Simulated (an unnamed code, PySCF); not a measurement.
# The cost of calculations on C4H4BrFSi

C4H4BrFSi (SMILES F[Si]1(Br)C=CC=C1) has 11 atoms, and is taken here as neutral and with spin multiplicity 1. A run at the CCSD(T)/def2-SVP level (140 basis functions) finished in 17 s in the unnamed code, on 2 threads of an Intel Xeon 6975P-C (Granite Rapids).

Neighbour distances include: Si–Br 2.23 Å, Si–F 1.63 Å, Si–C 1.87 Å, C–C 1.35 to 1.50 Å. Single points, run with the unnamed code. Each run used 2 threads of an Intel Xeon 6975P-C (Granite Rapids).
- MP2 (def2-TZVPP, 301 functions; 19 frozen orbitals): 9.9 s; energy −3116.05068 hartree, correlation energy −1.25699 hartree
- CCSD(T) (def2-SVP, 140 functions; 19 frozen orbitals): 17 s; energy −3115.16020 hartree, correlation energy −1.09016 hartree

No ratio is drawn from the two times, since the runs differ in settings.

Another geometry was used too. Neighbour distances include: Si–Br 2.20 Å, Si–F 1.61 Å, Si–C 1.88 Å, C–C 1.34 to 1.46 Å. TDDFT calculation with polarisability and fields on a grid, run with PySCF 2.14.0 (with in-house routines). Settings: def2-SVPD (200 functions); density fitting; PBE0 (6 singlets and 2 triplets). Result: lowest singlet excitation 3.91 eV, HOMO–LUMO gap 4.88 eV.

Neighbour distances include: Si–Br 2.20 Å, Si–F 1.61 Å, Si–C 1.88 Å, C–C 1.34 to 1.46 Å. Single point, run with the unnamed code. Settings: def2-SVP (140 functions); no search from other starts. r²SCAN-D4 took 1.6 s on 2 threads of an Intel Xeon 6975P-C (Granite Rapids). Result: energy −3117.63903 hartree, HOMO–LUMO gap 3.26 eV.

The CCSD(T)/def2-SVP run was launched with `dft run input.yaml --threads 2 --pin off --max-ram 5220MiB --events-out events.jsonl --progress --plain --runs-dir runs`.

Each time is the wall time of a single run on a shared host, where other jobs can slow it. The unnamed code was a development build of December 2026, and later builds may differ in speed. Unless noted, its times include a search for a lower state from other starts. The results hold for the settings shown, and need not be converged.
